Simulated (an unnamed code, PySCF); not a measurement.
How long does CCSD(T) take for C4H8O2?

C4H8O2 (SMILES CCCC(=O)O) has 14 atoms, and is taken here as neutral and with spin multiplicity 1. A run at the CCSD(T)/def2-TZVPP level (298 basis functions) needed 9.0 s in the unnamed code, on one NVIDIA H100 GPU and 2 threads of an AMD EPYC 7R13 (Zen 3).

Neighbour distances: C–O 1.20 to 1.35 Å, C–C 1.50 to 1.53 Å, O–H 0.97 Å, C–H 1.09 Å. Single points, run with the unnamed code. Each one ran with one NVIDIA H100 GPU and 2 threads of an AMD EPYC 7R13 (Zen 3).

Method     Basis                       Energy (hartree)  Correlation energy (hartree)  HOMO–LUMO gap (eV)  Dipole (D)  Wall time  Notes
PBE-D4     def2-TZVPP (298 functions)  −307.47880        –                             5.37                1.84        2.3 s      also forces
r²SCAN-D4  def2-TZVPP (298 functions)  −307.67449        –                             5.98                1.91        2.4 s      also forces
B3LYP-D4   def2-TZVPP (298 functions)  −307.86343        –                             7.63                1.91        2.6 s      also forces
PBE0-D4    def2-TZVPP (298 functions)  −307.49786        –                             8.17                –           2.4 s
ωB97X-V    def2-TZVPP (298 functions)  −307.74784        –                             12.96               –           3.2 s
B2PLYP     def2-TZVPP (298 functions)  −307.59769        –                             –                   –           3.5 s      6 frozen orbitals
MP2        def2-QZVPP (582 functions)  −307.25036        −1.22715                      –                   –           5.5 s      6 frozen orbitals
CCSD(T)    def2-TZVPP (298 functions)  −307.23995        −1.23073                      –                   –           9.0 s      6 frozen orbitals

No ratio to PBE-D4/def2-TZVPP is drawn for the higher levels, because of different settings or a GPU on a shared host.

Neighbour distances: C–O 1.20 to 1.35 Å, C–C 1.50 to 1.53 Å, O–H 0.97 Å, C–H 1.09 Å. Single points, computed with PySCF 2.14.0. Hardware for each run: 1 thread of an Arm Neoverse V2.

Method  Basis                      Energy (hartree)  Correlation energy (hartree)  HOMO–LUMO gap (eV)  Dipole (D)  Notes
r²SCAN  6-311+G** (180 functions)  −307.63656        –                             5.91                1.92        also forces
B3LYP   6-311+G** (180 functions)  −307.81180        –                             7.46                1.92        also forces
CCSD    pcseg-1 (124 functions)    −306.77323        −0.97371                      –                   –           6 frozen orbitals

The CCSD(T)/def2-TZVPP run was launched with:
    dft run in.yaml --threads 2 --pin off --events-out ev --progress --plain --max-ram 22528MiB --backend cuda --devices 0, --max-vram 18GiB

Each time is the wall time of a single run on a shared host, where other jobs can slow it. Other jobs may have used the GPU too. The times of the unnamed code are those of a development build of December 2026. Unless noted, its times include a search for a lower state from other starts. Results belong to these settings; their convergence is not shown here.
